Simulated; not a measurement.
# What HF and r²SCAN cost for CH4AlFSe

CH4AlFSe has 8 atoms, and is taken here as neutral and with spin multiplicity 1. A run at the r²SCAN-D4/def2-SVP level (98 basis functions) finished in 1.4 s, on 2 threads of an Arm Neoverse V2.

Neighbour distances: Al–F 1.67 Å, Al–C 1.88 Å, Se–H 1.44 Å, C–H 1.11 Å. No bond of normal length joins CH2AlF and H2Se, which come within 2.87 Å. Single points, computed with an electronic-structure code. Each run used 2 threads of an Arm Neoverse V2.

| Method | Basis | Energy (hartree) | Wall time | Notes |
| --- | --- | --- | --- | --- |
| r²SCAN-D4 | def2-SVP (98 functions) | −2783.72663 | 1.4 s | no search from other starts |
| HF | STO-3G (41 functions) | −2750.19383 | 0.16 s |  |

No cost ratio is given, since the runs differ in settings.

The r²SCAN-D4/def2-SVP run was launched with `dft run input.yaml --threads 2 --pin off --max-ram 4350MiB --events-out events.jsonl --progress --plain --runs-dir runs`.

Times are wall-clock times, each measured once on a shared host, where other jobs can slow it. The times of the program are those of a development build of December 2026. Unless noted, its times include a search for a lower state from other starts. Results belong to these settings; their convergence is not shown here.
